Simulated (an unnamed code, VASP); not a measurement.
CuB32N32 at 2 levels of theory: results, times and hardware

The system is a supercell of composition CuB32N32 with a charge of +1 per cell. A run at the HSE06 level (65 atoms, 1×1×1 shifted k mesh) finished in 5.4 s in the unnamed code, on one NVIDIA GB200 GPU and 8 threads of an Arm Neoverse V2.

Cell: 65 atoms, edges of 7.212 Å, angles of 90°, 5.77 Å³ per atom. Single point with forces, populations and analysis of states, run with the unnamed code. Settings: plane waves to 420 eV with PAW; a 1×1×1 shifted k mesh; no spin polarisation; symmetry off. HSE06 took 5.4 s on one NVIDIA GB200 GPU and 8 threads of an Arm Neoverse V2. Result: gap 6.08 eV, largest force 0.225 eV/Å.

Another structure of this composition: 65 atoms, edges of 8.770 Å, angles of 69.7°, 8.82 Å³ per atom. Single point with forces, stress and populations, computed with VASP 6.6.1. Settings: plane waves to 520 eV with PAW (B, Cu, N); a 1×1×1 k mesh; spin-polarised. PBE-D3(BJ) result: largest force 0.048 eV/Å.

The HSE06 run was launched with:
    dft run in.yaml --threads 8 --pin off --max-ram 118750MiB --runs-dir r --events-out ev --progress --plain --backend cuda --devices 0, --max-vram 170GiB

Each time is the wall time of a single run on a host shared with other jobs, which makes it rough. Other jobs may have used the GPU too. The unnamed code was a development build of December 2026, and later builds may differ in speed. Gaps lie between the cell's highest filled and lowest empty level on the k mesh. The 1×1×1 mesh is coarse, and a denser one would cost more. The results hold for the settings shown, and need not be converged.
